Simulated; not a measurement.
# LiGaHOCl at 6 levels of theory: results, times and hardware

LiGaHOCl has 5 atoms, and is taken here as neutral and with spin multiplicity 1. A run at the CCSD(T)/def2-TZVPP level (154 basis functions) needed 18 s, on 2 threads of an Intel Xeon 6975P-C (Granite Rapids). Every run below took under a minute.

Neighbour distances include: Ga–O 1.97 Å, Li–Ga 2.51 Å, O–Cl 1.66 Å, Li–Cl 2.33 Å. Single points, computed with an electronic-structure code. Settings: def2-TZVPP (154 functions). Each one ran with 2 threads of an Intel Xeon 6975P-C (Granite Rapids).
- PBE-D4: 1.2 s; energy −2467.84959 hartree
- r²SCAN-D4: 2.1 s; energy −2468.33802 hartree
- B3LYP-D4: 1.9 s; energy −2468.50168 hartree
- PBE0-D4: 1.5 s; energy −2467.91772 hartree, HOMO–LUMO gap 4.11 eV
- ωB97M-V: 5.5 s; energy −2468.26558 hartree
- CCSD(T) (15 frozen orbitals): 18 s; energy −2466.39536 hartree, correlation energy −0.74618 hartree

At the same numerical settings on the same kind of machine, r²SCAN-D4 took about 1.7 times as long as PBE-D4, ωB97M-V about 4.6 times and CCSD(T) about 15 times.

The CCSD(T) run was launched with `dft run in.yaml --threads 2 --pin off --events-out ev --progress --plain --max-ram 4352MiB`.

Each time is the wall time of a single run on a host shared with other jobs, which makes it rough. The times of the program are those of a development build of December 2026. Unless noted, its times include a search for a lower state from other starts. The results hold for the settings shown, and need not be converged.
